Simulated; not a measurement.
# Timings for C10H24HfO6: PBE, RPA@PBE and more

C10H24HfO6 has 41 atoms, and is taken here as neutral and with spin multiplicity 1. A run at the RPA@PBE/def2-SVP level (376 basis functions) needed 6.0 s, on one NVIDIA H100 GPU and 2 threads of an AMD EPYC 7R13 (Zen 3), building on an earlier run. Every run below took under a minute.

Neighbour distances include: Hf–O 1.94 to 2.46 Å, Hf–C 3.04 to 3.06 Å, C–O 1.39 to 1.44 Å, C–C 1.53 Å. Single points, run with an electronic-structure code. Settings: no search from other starts; core potential; started from an earlier run. Hardware for each run: one NVIDIA H100 GPU and 2 threads of an AMD EPYC 7R13 (Zen 3).

| Method | Basis | Energy (hartree) | Correlation energy (hartree) | HOMO–LUMO gap (eV) | Dipole (D) | Wall time | Notes |
| --- | --- | --- | --- | --- | --- | --- | --- |
| PBE-D4 | def2-SVP (376 functions) | −893.50834 | – | 5.35 | – | 3.6 s |  |
| r²SCAN-D4 | def2-TZVP (680 functions) | −895.01187 | – | 5.94 | 4.30 | 11 s | density fitting; also forces |
| B3LYP-D4 | def2-TZVP (680 functions) | −895.53017 | – | 7.01 | – | 4.3 s | density fitting |
| PBE0-D4 | def2-SVP (376 functions) | −893.53634 | – | 7.78 | – | 3.6 s |  |
| B2PLYP | def2-TZVP (680 functions) | −894.64004 | – | – | – | 6.5 s | 16 frozen orbitals; density fitting |
| MP2 | def2-SVP (376 functions) | −891.66585 | −2.77054 | – | – | 3.7 s | 16 frozen orbitals |
| RPA@PBE | def2-SVP (376 functions) | −893.10854 | −4.39773 | – | – | 6.0 s | 16 frozen orbitals |

No ratio to PBE-D4/def2-SVP is drawn for the higher levels, because of different settings or a start from an earlier run.

The RPA@PBE/def2-SVP run was launched with `dft run in.yaml --threads 2 --pin off --events-out ev --progress --plain --max-ram 20480MiB --backend cuda --devices 0, --max-vram 18GiB`.

Each time is the wall time of a single run on a host shared with other jobs, which makes it rough. Other jobs may have used the GPU too. The program was a development build of December 2026, and later builds may differ in speed. The results hold for the settings shown, and need not be converged.
